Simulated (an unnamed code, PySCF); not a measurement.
C6H12Si: results and run times by method

C6H12Si (SMILES C=CC1CCC1[SiH3]) has 19 atoms, and is taken here as neutral and with spin multiplicity 1. A run at the CCSD(T)/def2-SVP level (162 basis functions) needed 96 s in the unnamed code, on 2 threads of an Arm Neoverse V1.

Neighbour distances: Si–C 1.90 Å, C–C 1.35 to 1.58 Å, Si–H 1.50 to 1.51 Å, C–H 1.10 to 1.11 Å. Single points, computed with the unnamed code. Each one ran with 2 threads of an Arm Neoverse V1.

Method   Basis                       Energy (hartree)  Correlation energy (hartree)  Wall time  Notes
MP2      def2-TZVPP (396 functions)  −524.29453        −1.13538                      42 s       11 frozen orbitals
CCSD(T)  def2-SVP (162 functions)    −523.86083        −1.05421                      96 s       11 frozen orbitals

No ratio is drawn from the two times, since the runs differ in settings.

Another geometry was used too. Neighbour distances: Si–C 1.90 Å, C–C 1.32 to 1.55 Å, Si–H 1.46 to 1.47 Å, C–H 1.08 to 1.09 Å. NMR calculation with field gradients, computed with PySCF 2.14.0 (with in-house routines). Settings: pcSseg-1 (186 functions); density fitting; ωB97X. Result: mean C shielding 125.5 ppm, mean H shielding 28.49 ppm, HOMO–LUMO gap 12.03 eV.

Neighbour distances: Si–C 1.90 Å, C–C 1.32 to 1.55 Å, Si–H 1.46 to 1.47 Å, C–H 1.08 to 1.09 Å. Single point, computed with the unnamed code. Settings: def2-SVP (162 functions); no search from other starts. r²SCAN-D4 took 5.7 s on 2 threads of an Arm Neoverse V1. Result: energy −524.85250 hartree, HOMO–LUMO gap 5.89 eV.

The CCSD(T)/def2-SVP run was launched with:
    dft run input.yaml --threads 2 --pin off --max-ram 5220MiB --events-out events.jsonl --progress --plain --runs-dir runs

Times are wall-clock times, each measured once on a host shared with other jobs, which makes it rough. The times of the unnamed code are those of a development build of December 2026. Unless noted, its times include a search for a lower state from other starts. The results hold for the settings shown, and need not be converged.
